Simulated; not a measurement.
# The cost of calculations on CH3F3

CH3F3 (SMILES F.FCF) has 7 atoms, and is taken here as neutral and with spin multiplicity 1. A run at the CCSD(T)/def2-TZVPPD level (208 basis functions) took 21 s, on 4 threads of an Intel Xeon 6975P-C (Granite Rapids). Every run below took under a minute.

Neighbour distances: C–F 1.34 to 1.37 Å, F–H 0.93 Å, C–H 1.09 Å. No bond of normal length joins HF and CH2F2, which come within 1.84 Å. Single points, run with an electronic-structure code. Each run used 4 threads of an Intel Xeon 6975P-C (Granite Rapids).

| Method | Basis | Energy (hartree) | Correlation energy (hartree) | HOMO–LUMO gap (eV) | Wall time | Notes |
| --- | --- | --- | --- | --- | --- | --- |
| BLYP-D4 | def2-TZVPPD (208 functions) | −339.55772 | – | – | 0.75 s |  |
| PBE-D4 | def2-TZVPPD (208 functions) | −339.25904 | – | – | 0.65 s |  |
| B97M-V | def2-TZVPPD (208 functions) | −339.47856 | – | – | 2.2 s |  |
| r²SCAN-D4 | def2-TZVPPD (208 functions) | −339.44358 | – | – | 1.1 s |  |
| HF | STO-3G (23 functions) | −333.20091 | – | – | 0.10 s |  |
| B3LYP-D4 | def2-TZVPPD (208 functions) | −339.60243 | – | – | 1.1 s |  |
| PBE0-D4 | def2-TZVPPD (208 functions) | −339.26072 | – | 10.76 | 0.85 s |  |
| ωB97M-V | def2-TZVPPD (208 functions) | −339.49540 | – | – | 2.1 s |  |
| B2PLYP | def2-TZVPPD (208 functions) | −339.40164 | – | – | 1.8 s | 4 frozen orbitals |
| MP2 | def2-QZVPPD (360 functions) | −339.12373 | −1.03032 | – | 5.5 s | 4 frozen orbitals |
| CCSD(T) | def2-TZVPPD (208 functions) | −339.07098 | −0.99129 | – | 21 s | 4 frozen orbitals |

At the same numerical settings on the same kind of machine, ωB97M-V/def2-TZVPPD took about as long as B97M-V/def2-TZVPPD, B2PLYP/def2-TZVPPD about 0.81 times as long and CCSD(T)/def2-TZVPPD about 9.5 times as long. A ratio under one can come from fewer iterations or a quieter host. No ratio to B97M-V/def2-TZVPPD is drawn for PBE0-D4/def2-TZVPPD or MP2/def2-QZVPPD, because of different settings or a very short run.

The CCSD(T)/def2-TZVPPD run was launched with `dft run in.yaml --threads 4 --pin off --events-out ev --progress --plain --max-ram 9574MiB`.

Times are wall-clock times, each measured once on a shared host, where other jobs can slow it. The times of the program are those of a development build of December 2026. Unless noted, its times include a search for a lower state from other starts. The results hold for the settings shown, and need not be converged.
